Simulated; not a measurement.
# C2H4N2 at 8 levels of theory: results, times and hardware

C2H4N2 has 8 atoms, and is taken here with a charge of +1 and with spin multiplicity 2. A run at the CCSD(T)/def2-TZVPP level (180 basis functions) needed 11 min, on 2 threads of an Arm Neoverse V1.

Neighbour distances: C–N 1.23 to 1.42 Å, C–C 1.31 Å, N–H 1.01 to 1.02 Å, C–H 1.08 Å. Single points, run with an electronic-structure code. Settings: unrestricted. Each run used 2 threads of an Arm Neoverse V1.

| Method | Basis | Energy (hartree) | Correlation energy (hartree) | Wall time | Notes |
| --- | --- | --- | --- | --- | --- |
| PBE-D4 | def2-TZVPP (180 functions) | −187.62085 | – | 2.7 s |  |
| r²SCAN-D4 | def2-TZVPP (180 functions) | −187.73460 | – | 5.5 s |  |
| B3LYP-D4 | def2-TZVPP (180 functions) | −187.84786 | – | 3.9 s |  |
| PBE0-D4 | def2-TZVPP (180 functions) | −187.61797 | – | 3.5 s |  |
| ωB97M-V | def2-TZVPP (180 functions) | −187.76094 | – | 12 s |  |
| B2PLYP | def2-TZVPP (180 functions) | −187.68370 | – | 6.0 s | 4 frozen orbitals |
| MP2 | def2-QZVPP (348 functions) | −187.44385 | −0.73965 | 40 s | 4 frozen orbitals |
| CCSD(T) | def2-TZVPP (180 functions) | −187.44638 | −0.75013 | 11 min | 4 frozen orbitals |

No ratio to PBE-D4/def2-TZVPP is drawn for the higher levels, because of different settings or searches for a lower state.

The CCSD(T)/def2-TZVPP run was launched with `dft run in.yaml --threads 2 --pin off --events-out ev --progress --plain --max-ram 4352MiB`.

Each time is the wall time of a single run on a shared host, where other jobs can slow it. The program was a development build of December 2026, and later builds may differ in speed. Unless noted, its times include a search for a lower state from other starts. Results belong to these settings; their convergence is not shown here.
